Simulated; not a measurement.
# ScSi15C16H at 3 levels of theory: results, times and hardware

The system is a supercell of composition ScSi15C16H with a charge of +1 per cell. A run at the HSE06 level (33 atoms, 1×1×1 shifted k mesh) needed 40 s, on 8 threads of an Intel Xeon Platinum 8259CL (Cascade Lake), building on an earlier run. Every run below took under a minute.

Cell: 33 atoms, edges of 6.188, 6.188 and 10.129 Å, angles of 90°, 90° and 120°, 10.18 Å³ per atom. Single points with forces, run with an electronic-structure code. Settings: a 1×1×1 shifted k mesh; spin-polarised; total moment held. Hardware for each run: 8 threads of an Intel Xeon Platinum 8259CL (Cascade Lake).

| Method | Basis | Gap (eV) | Largest force (eV/Å) | Net moment (μB) | Wall time | Notes |
| --- | --- | --- | --- | --- | --- | --- |
| PBE | PAW (an earlier set), 550 eV | 0.38 | 0.028 | 1.00 | 5.4 s |  |
| r²SCAN | PAW (an earlier set), 500 eV | 0.50 | 0.469 | 1.00 | 13 s |  |
| HSE06 | PAW (an earlier set), 420 eV | – | 0.491 | – | 40 s | started from an earlier run; also populations, field gradients and analysis of states |

No ratio to PBE is drawn for r²SCAN or HSE06, since the runs differ in settings. At one k point in this cell, the results of HSE06 may be off.

The HSE06 run was launched with `dft run input.yaml --threads 8 --pin off --max-ram 19783MiB --backend cpu --events-out ev --progress --plain --runs-dir out`.

Each time is the wall time of a single run on a shared host, where other jobs can slow it. The times of the program are those of a development build of December 2026. With spin, its times can include a search for a lower state. Gaps lie between the cell's highest filled and lowest empty level on the k mesh. The 1×1×1 mesh is coarse, and a denser one would cost more. The results hold for the settings shown, and need not be converged.
